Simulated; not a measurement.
# CHCl2SiSn: results and run times by method

CHCl2SiSn (SMILES Cl[Si]1(Cl)[CH]=[Sn]1) has 6 atoms, and is taken here as neutral and with spin multiplicity 2. A run at the CCSD(T)/def2-SVP level (99 basis functions) took 53 s, on 2 threads of an Arm Neoverse V2. Every run below took under five minutes.

Neighbour distances include: Sn–Si 2.75 Å, Sn–C 2.09 Å, Si–Cl 2.07 Å, Si–C 1.76 Å. Single points, run with an electronic-structure code. Settings: unrestricted; core potential. Each one ran with 2 threads of an Arm Neoverse V2.

| Method | Basis | Energy (hartree) | Correlation energy (hartree) | Dipole (D) | Wall time | Notes |
| --- | --- | --- | --- | --- | --- | --- |
| PBE0 | def2-TZVPD (237 functions) | −1462.52911 | – | 2.44 | 34 s | also forces |
| MP2 | def2-TZVPP (221 functions) | −1460.74745 | −0.93483 | – | 97 s | 20 frozen orbitals |
| CCSD(T) | def2-SVP (99 functions) | −1459.97032 | −0.63540 | – | 53 s | 20 frozen orbitals |

No ratio to PBE0/def2-TZVPD is drawn for MP2/def2-TZVPP or CCSD(T)/def2-SVP, since the runs differ in settings. ⟨S²⟩ of the unrestricted determinant reaches 1.10, against 0.75 for a pure spin state.

Another geometry was used too. Neighbour distances include: Sn–Si 2.72 Å, Sn–C 2.07 Å, Si–Cl 2.03 Å, Si–C 1.84 Å. Single point, run with an electronic-structure code. Settings: def2-SVP (99 functions); unrestricted; no search from other starts; core potential. r²SCAN-D4 took 6.0 s on 2 threads of an Arm Neoverse V2. Result: energy −1462.49344 hartree.

The CCSD(T)/def2-SVP run was launched with `dft run input.yaml --threads 2 --pin off --max-ram 4350MiB --events-out events.jsonl --progress --plain --runs-dir runs`.

Each time is the wall time of a single run on a host shared with other jobs, which makes it rough. The times of the program are those of a development build of December 2026. Unless noted, its times include a search for a lower state from other starts. The results hold for the settings shown, and need not be converged.
